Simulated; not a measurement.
# LiAlSiH3O at 6 levels of theory: results, times and hardware

LiAlSiH3O has 7 atoms, and is taken here with a charge of −1 and with spin multiplicity 1. A run at the CCSD(T)/def2-TZVPPD level (209 basis functions) finished in 74 s, on 2 threads of an Intel Xeon Platinum 8259CL (Cascade Lake). Every run below took under five minutes.

Neighbour distances: Al–O 1.62 Å, Li–Si 2.45 Å, Li–Al 2.74 Å, Si–H 1.56 Å. Single points, run with an electronic-structure code. Settings: def2-TZVPPD (209 functions). Each run used 2 threads of an Intel Xeon Platinum 8259CL (Cascade Lake).

| Method | Energy (hartree) | Correlation energy (hartree) | HOMO–LUMO gap (eV) | Wall time | Notes |
| --- | --- | --- | --- | --- | --- |
| PBE-D4 | −616.21651 | – | – | 4.6 s |  |
| r²SCAN-D4 | −616.49928 | – | – | 7.0 s |  |
| B3LYP-D4 | −616.66521 | – | – | 6.0 s |  |
| PBE0-D4 | −616.25870 | – | 4.71 | 6.0 s |  |
| ωB97M-V | −616.52493 | – | – | 18 s |  |
| CCSD(T) | −615.57323 | −0.57569 | – | 74 s | 11 frozen orbitals |

With matching settings and hardware, r²SCAN-D4 took about 1.5 times as long as PBE-D4, ωB97M-V about 3.8 times and CCSD(T) about 16 times.

The CCSD(T) run was launched with `dft run in.yaml --threads 2 --pin off --events-out ev --progress --plain --max-ram 4352MiB`.

Each time is the wall time of a single run on a host shared with other jobs, which makes it rough. The program was a development build of December 2026, and later builds may differ in speed. Unless noted, its times include a search for a lower state from other starts. The results hold for the settings shown, and need not be converged.
